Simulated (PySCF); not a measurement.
# Timings for C3H5FO2: B97-D, PBE0 and more

C3H5FO2 (SMILES CC(F)C(=O)O) has 11 atoms, and is taken here as neutral and with spin multiplicity 1. An NMR calculation at the PBE0/pcSseg-1 level (127 basis functions) took 25 s in PySCF, on 1 thread of an Intel Xeon at 2.5 GHz. Every run below took under a minute.

Neighbour distances include: C–F 1.37 Å, C–O 1.20 to 1.33 Å, C–C 1.52 to 1.53 Å, O–H 0.97 Å. NMR calculations, run with PySCF 2.14.0 (with in-house routines). Settings: density fitting.

| Method | Basis | Mean C shielding (ppm) | Mean H shielding (ppm) | HOMO–LUMO gap (eV) | Wall time | Hardware | Notes |
| --- | --- | --- | --- | --- | --- | --- | --- |
| B97-D | IGLO-III (260 functions) | 83.8 | 28.64 | 5.46 | 38 s | 1 thread, Arm Neoverse V1 | also field gradients |
| PBE0 | pcSseg-1 (127 functions) | 90.0 | 28.38 | 8.24 | 25 s | 1 thread, Intel Xeon at 2.5 GHz |  |
| WP04 | ANO-RCC-VDZP (109 functions) | 85.5 | 28.61 | 6.91 | 14 s | 1 thread, Arm Neoverse V1 |  |

No ratio to B97-D/IGLO-III is drawn for PBE0/pcSseg-1 or WP04/ANO-RCC-VDZP, since the runs differ in hardware or settings.

Each time is the wall time of a single run on a shared host, where other jobs can slow it. Results belong to these settings; their convergence is not shown here.
